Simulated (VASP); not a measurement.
# The cost of calculations on NbSiO4

The system is a crystal of composition NbSiO4. A run at the r²SCAN level (12 atoms, 8×8×8 k mesh) needed 10 min in VASP, with 4 MPI ranks on an Intel Xeon Platinum 8488C (Sapphire Rapids).

Cell: 12 atoms, space group I4_1/amd, edges of 5.548 Å, angles of 106.3°, 106.3° and 115.9°, 10.85 Å³ per atom. Single points with forces and stress, computed with VASP 6.6.1. Settings: plane waves to 520 eV with PAW (Nb_sv, O, Si); no spin polarisation.
- PBE (5×5×5 mesh): 2.3 min with 1 MPI rank on an Intel Xeon Platinum 8375C (Ice Lake); no gap, pressure 0.1 GPa, largest force 0.021 eV/Å
- r²SCAN (8×8×8 mesh): 10 min with 4 MPI ranks on an Intel Xeon Platinum 8488C (Sapphire Rapids); no gap, pressure −5.3 GPa, largest force 0.403 eV/Å

No ratio is drawn from the two times, since the runs differ in hardware and settings.

The r²SCAN run was launched with `mpirun -np 4 vasp_std > vasp.out`.

Each time is the wall time of a single run on a host shared with other jobs, which makes it rough. Results belong to these settings; their convergence is not shown here.
